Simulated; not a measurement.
# Timings for MgCu6OF11: PBE and r²SCAN

The system is a periodic cell of composition MgCu6OF11. A run at the r²SCAN level (19 atoms, 7×6×4 k mesh) needed 8.6 min, on 2 threads of an Arm Neoverse V2. Every run below took under ten minutes.

Cell: 19 atoms, space group P1, edges of 4.973, 5.695 and 8.784 Å, angles of 88.9°, 88.9° and 78.4°, 12.82 Å³ per atom. Single points with forces, stress, populations and field gradients, run with an electronic-structure code. Settings: no spin polarisation. Each one ran with 2 threads of an Arm Neoverse V2.

| Method | Basis | k mesh | Gap (eV) | Pressure (GPa) | Largest force (eV/Å) | Wall time |
| --- | --- | --- | --- | --- | --- | --- |
| PBE | PAW, 420 eV | 6×6×4 | none | 0.2 | 0.377 | 3.5 min |
| r²SCAN | PAW, 500 eV | 7×6×4 | none | −4.8 | 0.560 | 8.6 min |

No ratio is drawn from the two times, since the runs differ in settings.

The r²SCAN run was launched with `dft run input.yaml --threads 2 --pin off --max-ram 5120MiB --backend cpu --events-out ev --progress --plain --runs-dir out`.

Each time is the wall time of a single run on a host shared with other jobs, which makes it rough. The program was a development build of December 2026, and later builds may differ in speed. Results belong to these settings; their convergence is not shown here.
